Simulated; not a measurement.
# What HF and r²SCAN cost for C2H5KSi

C2H5KSi (SMILES C=C[SiH+][KH-]) has 9 atoms, and is taken here as neutral and with spin multiplicity 1. A run at the r²SCAN-D4/def2-SVP level (95 basis functions) needed 2.4 s, on 2 threads of an Arm Neoverse V1.

Neighbour distances include: K–Si 3.21 Å, Si–C 1.88 Å, C–C 1.33 Å, K–H 1.80 Å. Single points, computed with an electronic-structure code. Hardware for each run: 2 threads of an Arm Neoverse V1.
- r²SCAN-D4 (def2-SVP, 95 functions; no search from other starts): 2.4 s; energy −968.14309 hartree
- HF (STO-3G, 37 functions): 0.16 s; energy −956.19305 hartree

No ratio is drawn from the two times, since the runs differ in settings.

The r²SCAN-D4/def2-SVP run was launched with `dft run input.yaml --threads 2 --pin off --max-ram 4350MiB --events-out events.jsonl --progress --plain --runs-dir runs`.

Times are wall-clock times, each measured once on a shared host, where other jobs can slow it. The times of the program are those of a development build of December 2026. Unless noted, its times include a search for a lower state from other starts. The results hold for the settings shown, and need not be converged.
